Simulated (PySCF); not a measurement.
# Timings for HgOF: PBE and M06-L

HgOF has 3 atoms, and is taken here with a charge of −1 and with spin multiplicity 1. A run at the M06-L level (60 basis functions) took 3.4 s in PySCF, on 2 threads of an Arm Neoverse V2, building on an earlier run.

Neighbour distances: Hg–F 2.02 Å, Hg–O 1.88 Å. Single points with forces, run with PySCF 2.14.0. Settings: Hg def2-SVP with ECP60, O def2-SVP, F def2-SVP (60 functions); density fitting; started from an earlier run. Each one ran with 2 threads of an Arm Neoverse V2.

| Method | Energy (hartree) | HOMO–LUMO gap (eV) | Wall time |
| --- | --- | --- | --- |
| PBE | −328.26444 | 3.01 | 1.7 s |
| M06-L | −328.46021 | 3.46 | 3.4 s |

No cost ratio is given, because of a start from an earlier run. The highest filled level lies above zero in at least one run, where the extra charge is then held only by the finite basis.

The M06-L run was launched with `OMP_NUM_THREADS=2 python run.py`.

Each time is the wall time of a single run on a shared host, where other jobs can slow it. Results belong to these settings; their convergence is not shown here.
